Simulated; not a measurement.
# Zr2CrN3: results and run times by method

The system is a crystal of composition Zr2CrN3. A run at the r²SCAN level (6 atoms, 12×12×4 k mesh) took 74 s, on 1 thread of an AMD EPYC 7R43 (Zen 3).

Cell: 6 atoms, space group P-3m1, edges of 3.188, 3.188 and 7.473 Å, angles of 90°, 90° and 120°, 10.96 Å³ per atom. Single points with forces, stress and populations, run with an electronic-structure code. Settings: a 12×12×4 k mesh; spin-polarised. Each one ran with 1 thread of an AMD EPYC 7R43 (Zen 3).

| Method | Basis | Gap (eV) | Pressure (GPa) | Largest force (eV/Å) | Net moment (μB) | Wall time | Notes |
| --- | --- | --- | --- | --- | --- | --- | --- |
| PBE | PAW, 420 eV | none | 0.0 | 0.010 | 2.06 | 2.4 min | also bands on a path, DOS, Bader charges and fields on a grid |
| r²SCAN | PAW, 500 eV | none | −0.4 | 0.657 | 2.30 | 74 s |  |

No ratio is drawn from the two times, since the runs differ in settings.

The r²SCAN run was launched with `dft run input.yaml --threads 1 --pin off --max-ram 2560MiB --backend cpu --events-out ev --progress --plain --runs-dir out`.

Times are wall-clock times, each measured once on a host shared with other jobs, which makes it rough. The program was a development build of December 2026, and later builds may differ in speed. With spin, its times can include a search for a lower state. Some runs may not have reached the lowest state. The results hold for the settings shown, and need not be converged.
